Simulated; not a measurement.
# Timings for CH4AlF2Si: HF and r²SCAN

CH4AlF2Si (SMILES C[Si](F)[AlH][F]) has 9 atoms, and is taken here as neutral and with spin multiplicity 2. A run at the r²SCAN-D4/def2-SVP level (98 basis functions) finished in 3.3 s, on 2 threads of an Intel Xeon Platinum 8259CL (Cascade Lake). Every run below took under ten seconds.

Neighbour distances include: Al–Si 2.41 Å, Si–F 1.65 Å, Al–F 1.65 Å, Si–C 1.92 Å. Single points, computed with an electronic-structure code. Settings: unrestricted. Hardware for each run: 2 threads of an Intel Xeon Platinum 8259CL (Cascade Lake).
- r²SCAN-D4 (def2-SVP, 98 functions; no search from other starts): 3.3 s; energy −771.68473 hartree
- HF (STO-3G, 37 functions): 0.34 s; energy −760.45408 hartree

No ratio is drawn from the two times, since the runs differ in settings.

The r²SCAN-D4/def2-SVP run was launched with `dft run input.yaml --threads 2 --pin off --max-ram 4350MiB --events-out events.jsonl --progress --plain --runs-dir runs`.

Times are wall-clock times, each measured once on a shared host, where other jobs can slow it. The times of the program are those of a development build of December 2026. Unless noted, its times include a search for a lower state from other starts. The results hold for the settings shown, and need not be converged.
